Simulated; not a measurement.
# The cost of calculations on LiSi2NH7

LiSi2NH7 has 11 atoms, and is taken here with a charge of +1 and with spin multiplicity 1. A run at the CCSD(T)/def2-TZVPPD level (274 basis functions) took 33 s, on 4 threads of an Intel Xeon 6975P-C (Granite Rapids).

Neighbour distances: Si–N 1.78 to 1.79 Å, Li–N 2.46 Å, Si–H 1.47 to 1.51 Å, N–H 1.02 Å. Single points, computed with an electronic-structure code. Settings: def2-TZVPPD (274 functions). Each run used 4 threads of an Intel Xeon 6975P-C (Granite Rapids).

| Method | Energy (hartree) | Correlation energy (hartree) | HOMO–LUMO gap (eV) | Wall time | Notes |
| --- | --- | --- | --- | --- | --- |
| PBE-D4 | −644.94261 | – | – | 1.7 s |  |
| r²SCAN-D4 | −645.25681 | – | – | 2.4 s |  |
| B3LYP-D4 | −645.41648 | – | – | 1.9 s |  |
| PBE0-D4 | −645.01608 | – | 6.84 | 1.8 s |  |
| ωB97M-V | −645.25881 | – | – | 5.5 s |  |
| CCSD(T) | −644.33446 | −0.57833 | – | 33 s | 11 frozen orbitals |

At the same numerical settings on the same kind of machine, r²SCAN-D4 took about 1.4 times as long as PBE-D4, ωB97M-V about 3.2 times and CCSD(T) about 19 times.

The CCSD(T) run was launched with `dft run in.yaml --threads 4 --pin off --events-out ev --progress --plain --max-ram 9574MiB`.

Each time is the wall time of a single run on a host shared with other jobs, which makes it rough. The times of the program are those of a development build of December 2026. Unless noted, its times include a search for a lower state from other starts. Results belong to these settings; their convergence is not shown here.
